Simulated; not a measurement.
# What r²SCAN and CCSD(T) cost for C2H10OSi3

C2H10OSi3 (SMILES C[Si]([SiH3])([SiH3])C=O) has 16 atoms, and is taken here as neutral and with spin multiplicity 1. A run at the CCSD(T)/def2-SVP level (146 basis functions) finished in 31 s, on 2 threads of an Arm Neoverse V2. Every run below took under a minute.

Neighbour distances include: Si–Si 2.35 Å, Si–C 1.88 to 1.94 Å, C–O 1.21 Å, Si–H 1.50 Å. Single points, computed with an electronic-structure code. Each one ran with 2 threads of an Arm Neoverse V2.

| Method | Basis | Energy (hartree) | Correlation energy (hartree) | HOMO–LUMO gap (eV) | Dipole (D) | Wall time | Notes |
| --- | --- | --- | --- | --- | --- | --- | --- |
| PBE0 | def2-SVPD (215 functions) | −1024.99095 | – | 5.21 | 1.94 | 9.9 s | also forces |
| MP2 | def2-TZVPP (359 functions) | −1024.23403 | −0.94118 | – | – | 15 s | 18 frozen orbitals |
| CCSD(T) | def2-SVP (146 functions) | −1023.67307 | −0.86842 | – | – | 31 s | 18 frozen orbitals |

No ratio to PBE0/def2-SVPD is drawn for MP2/def2-TZVPP or CCSD(T)/def2-SVP, since the runs differ in settings.

Another geometry was used too. Neighbour distances include: Si–Si 2.34 Å, Si–C 1.92 Å, C–O 1.21 Å, Si–H 1.46 to 1.47 Å. Single point, run with an electronic-structure code. Settings: def2-SVP (146 functions); no search from other starts. r²SCAN-D4 took 3.0 s on 2 threads of an Arm Neoverse V2. Result: energy −1025.34739 hartree, HOMO–LUMO gap 3.17 eV.

The CCSD(T)/def2-SVP run was launched with `dft run input.yaml --threads 2 --pin off --max-ram 5220MiB --events-out events.jsonl --progress --plain --runs-dir runs`.

Each time is the wall time of a single run on a host shared with other jobs, which makes it rough. The program was a development build of December 2026, and later builds may differ in speed. Unless noted, its times include a search for a lower state from other starts. Results belong to these settings; their convergence is not shown here.
